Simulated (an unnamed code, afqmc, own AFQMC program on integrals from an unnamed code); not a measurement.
# Timings for C3H8AlO: PBE, CCSD(T) and more

C3H8AlO has 13 atoms, and is taken here as neutral and with spin multiplicity 2. A run at the CCSD(T)/def2-TZVPP level (278 basis functions) finished in 16 s in the unnamed code, on one NVIDIA H100 GPU and 1 thread of an AMD EPYC 7R13 (Zen 3).

Neighbour distances include: Al–O 1.72 Å, Al–C 2.00 Å, C–C 1.52 to 1.53 Å, O–H 0.96 Å. Single points, run with the unnamed code. Settings: unrestricted. Hardware for each run: one NVIDIA H100 GPU and 1 thread of an AMD EPYC 7R13 (Zen 3).

| Method | Basis | Energy (hartree) | Correlation energy (hartree) | Wall time | Notes |
| --- | --- | --- | --- | --- | --- |
| PBE | def2-TZVP (209 functions) | −436.50084 | – | 3.0 s |  |
| r²SCAN | def2-TZVP (209 functions) | −436.74936 | – | 3.6 s |  |
| B3LYP | def2-TZVP (209 functions) | −436.91863 | – | 2.0 s |  |
| PBE0 | def2-TZVP (209 functions) | −436.54441 | – | 3.7 s |  |
| ωB97M-V | def2-TZVP (209 functions) | −436.77189 | – | 4.2 s |  |
| B2PLYP | def2-TZVP (209 functions) | −436.59961 | – | 3.6 s | 9 frozen orbitals |
| MP2 | def2-QZVPP (538 functions) | −436.05949 | −0.89026 | 4.2 s | 9 frozen orbitals |
| CCSD(T) | def2-TZVPP (278 functions) | −436.06146 | −0.90871 | 16 s | 9 frozen orbitals |

No ratio to PBE/def2-TZVP is drawn for the higher levels, because of different settings or searches for a lower state.

The geometry is the same as above. Single point, computed with afqmc (an in-house AFQMC program). Settings: def2-SVP (114 functions); unrestricted; 29 correlated electrons; integrals made beforehand; AFQMC/CISD (phaseless, with the CISD trial state; statistical error 0.53 millihartree) on one NVIDIA H100 GPU and 2 threads of an AMD EPYC 7R13 (Zen 3). Result: energy −435.58710 hartree.

The CCSD(T)/def2-TZVPP run was launched with `dft run in.yaml --threads 1 --pin off --events-out ev --progress --plain --max-ram 24576MiB --backend cuda --devices 0, --max-vram 18GiB`.

Each time is the wall time of a single run on a host shared with other jobs, which makes it rough. Other jobs may have used the GPU too. The times of the unnamed code are those of a development build of December 2026. Unless noted, its times include a search for a lower state from other starts. The results hold for the settings shown, and need not be converged.
